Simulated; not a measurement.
What PBE and CCSD(T) cost for AlN2H7S

AlN2H7S has 11 atoms, and is taken here as neutral and with spin multiplicity 1. A run at the CCSD(T)/def2-TZVPP level (244 basis functions) needed 99 s, on 4 threads of an Arm Neoverse V1.

Neighbour distances include: Al–S 2.45 Å, Al–N 1.77 Å, S–H 1.34 to 1.56 Å, Al–H 1.70 to 1.89 Å. The geometry comes from a search for a transition state. Single points, run with an electronic-structure code. Each run used 4 threads of an Arm Neoverse V1.

Method     Basis                       Energy (hartree)  Correlation energy (hartree)  HOMO–LUMO gap (eV)  Wall time  Notes
BLYP-D4    def2-TZVPP (244 functions)  −754.43523        –                             –                   2.0 s
PBE-D4     def2-TZVPP (244 functions)  −754.02217        –                             –                   1.9 s
B97M-V     def2-TZVPP (244 functions)  −754.28701        –                             –                   8.5 s
r²SCAN-D4  def2-TZVPP (244 functions)  −754.35222        –                             –                   4.1 s
HF         STO-3G (35 functions)       −743.69995        –                             –                   0.10 s
B3LYP-D4   def2-TZVPP (244 functions)  −754.52377        –                             –                   2.6 s
PBE0-D4    def2-TZVPP (244 functions)  −754.08350        –                             6.79                2.9 s
ωB97M-V    def2-TZVPP (244 functions)  −754.36441        –                             –                   8.5 s
PBE-QIDH   def2-TZVPP (244 functions)  −753.88874        –                             –                   4.9 s      12 frozen orbitals
MP2        def2-QZVPP (464 functions)  −753.34256        −0.78907                      –                   20 s       12 frozen orbitals
RPA@PBE    def2-TZVPP (244 functions)  −753.70069        −1.22130                      –                   5.5 s      12 frozen orbitals
CCSD(T)    def2-TZVPP (244 functions)  −753.33664        −0.80815                      –                   99 s       12 frozen orbitals

With matching settings and hardware, PBE-QIDH/def2-TZVPP took about 2.5 times as long as PBE-D4/def2-TZVPP, RPA@PBE/def2-TZVPP about 2.8 times and CCSD(T)/def2-TZVPP about 51 times. No ratio to PBE-D4/def2-TZVPP is drawn for MP2/def2-QZVPP, since the runs differ in settings.

The CCSD(T)/def2-TZVPP run was launched with:
    dft run in.yaml --threads 4 --pin off --events-out ev --progress --plain --max-ram 9574MiB

Each time is the wall time of a single run on a host shared with other jobs, which makes it rough. The program was a development build of December 2026, and later builds may differ in speed. Unless noted, its times include a search for a lower state from other starts. Results belong to these settings; their convergence is not shown here.
